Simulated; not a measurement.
# How long does PBE0 take for Li2H2?

Li2H2 has 4 atoms, and is taken here with a charge of −1 and with spin multiplicity 2. A run at the PBE0-D4/def2-TZVPD level (52 basis functions) needed 0.85 s, on 4 threads of an Arm Neoverse V1. Every run below took under ten seconds.

Neighbour distances: Li–Li 2.28 Å, Li–H 1.75 Å. Single points, computed with an electronic-structure code. Settings: def2-TZVPD (52 functions); unrestricted. Each one ran with 4 threads of an Arm Neoverse V1.
- PBE-D4 (no search from other starts; started from an earlier run): 0.45 s; energy −16.17617 hartree
- r²SCAN-D4 (no search from other starts; started from an earlier run): 0.90 s; energy −16.20813 hartree
- PBE0-D4: 0.85 s; energy −16.18384 hartree

No ratio to PBE-D4 is drawn for r²SCAN-D4 or PBE0-D4, because of different settings or a start from an earlier run. The highest filled level lies above zero in at least one run, where the extra charge is then held only by the finite basis.

The PBE0-D4 run was launched with `dft run in.yaml --threads 4 --pin off --events-out ev --progress --plain --max-ram 3916MiB`.

Each time is the wall time of a single run on a host shared with other jobs, which makes it rough. The program was a development build of December 2026, and later builds may differ in speed. Unless noted, its times include a search for a lower state from other starts. The results hold for the settings shown, and need not be converged.
